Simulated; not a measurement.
# What PBE and MP2 cost for SiHF3

SiHF3 has 5 atoms, and is taken here with a charge of −1 and with spin multiplicity 2. A run at the MP2/def2-TZVPP level (149 basis functions) finished in 4.8 s, on 1 thread of an Arm Neoverse V2. Every run below took under a minute.

Neighbour distances: Si–F 1.68 to 1.72 Å, Si–H 1.53 Å. Single points, computed with an electronic-structure code. Settings: def2-TZVPP (149 functions); unrestricted. Each one ran with 1 thread of an Arm Neoverse V2.

| Method | Energy (hartree) | Correlation energy (hartree) | Wall time | Notes |
| --- | --- | --- | --- | --- |
| PBE | −589.51188 | – | 4.8 s |  |
| r²SCAN | −589.79980 | – | 12 s |  |
| HF | −588.13436 | – | 3.3 s |  |
| B3LYP | −589.96800 | – | 6.3 s |  |
| ωB97M-V | −589.85073 | – | 20 s |  |
| MP2 | −589.01680 | −0.88244 | 4.8 s | 8 frozen orbitals |

No ratio to PBE is drawn for the higher levels, because of searches for a lower state.

The MP2 run was launched with `dft run input.yaml --threads 1 --pin off --max-ram 3480MiB --events-out events.jsonl --progress --plain --runs-dir runs`.

Times are wall-clock times, each measured once on a shared host, where other jobs can slow it. The times of the program are those of a development build of December 2026. Unless noted, its times include a search for a lower state from other starts. Results belong to these settings; their convergence is not shown here.
